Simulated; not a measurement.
# Timings for BGeSiH6F: HF and r²SCAN

BGeSiH6F has 10 atoms, and is taken here as neutral and with spin multiplicity 1. A run at the r²SCAN-D4/def2-SVP level (108 basis functions) took 1.8 s, on 2 threads of an Arm Neoverse V2.

Neighbour distances include: Ge–F 2.01 Å, B–Si 1.97 Å, B–F 1.61 Å, Ge–H 1.64 Å. Single points, run with an electronic-structure code. Hardware for each run: 2 threads of an Arm Neoverse V2.

| Method | Basis | Energy (hartree) | Wall time | Notes |
| --- | --- | --- | --- | --- |
| r²SCAN-D4 | def2-SVP (108 functions) | −2494.22309 | 1.8 s | no search from other starts |
| HF | STO-3G (43 functions) | −2463.22036 | 0.18 s |  |

No ratio is drawn from the two times, since the runs differ in settings.

The r²SCAN-D4/def2-SVP run was launched with `dft run input.yaml --threads 2 --pin off --max-ram 4350MiB --events-out events.jsonl --progress --plain --runs-dir runs`.

Each time is the wall time of a single run on a shared host, where other jobs can slow it. The program was a development build of December 2026, and later builds may differ in speed. Unless noted, its times include a search for a lower state from other starts. Results belong to these settings; their convergence is not shown here.
